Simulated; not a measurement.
# How long does CCSD(T) take for C3H5BeF?

C3H5BeF (SMILES C=[C](C)[Be][F]) has 10 atoms, and is taken here as neutral and with spin multiplicity 1. A run at the CCSD(T)/def2-SVP level (90 basis functions) took 6.6 s, on 2 threads of an Arm Neoverse V1. Every run below took under ten seconds.

Neighbour distances: Be–F 1.39 Å, C–C 1.35 to 1.51 Å, Be–C 1.67 Å, C–H 1.10 Å. Single points, run with an electronic-structure code. Hardware for each run: 2 threads of an Arm Neoverse V1.

| Method | Basis | Energy (hartree) | Correlation energy (hartree) | Wall time | Notes |
| --- | --- | --- | --- | --- | --- |
| MP2 | def2-TZVPP (213 functions) | −231.56212 | −0.81845 | 3.9 s | 4 frozen orbitals |
| CCSD(T) | def2-SVP (90 functions) | −231.15521 | −0.68514 | 6.6 s | 4 frozen orbitals |

No ratio is drawn from the two times, since the runs differ in settings.

Another geometry was used too. Neighbour distances: Be–F 1.38 Å, C–C 1.33 to 1.51 Å, Be–C 1.71 Å, C–H 1.08 to 1.09 Å. Single point, computed with an electronic-structure code. Settings: def2-SVP (90 functions); no search from other starts. r²SCAN-D4 took 1.5 s on 2 threads of an Arm Neoverse V1. Result: energy −231.66322 hartree.

The CCSD(T)/def2-SVP run was launched with `dft run input.yaml --threads 2 --pin off --max-ram 4350MiB --events-out events.jsonl --progress --plain --runs-dir runs`.

Each time is the wall time of a single run on a host shared with other jobs, which makes it rough. The times of the program are those of a development build of December 2026. Unless noted, its times include a search for a lower state from other starts. The results hold for the settings shown, and need not be converged.
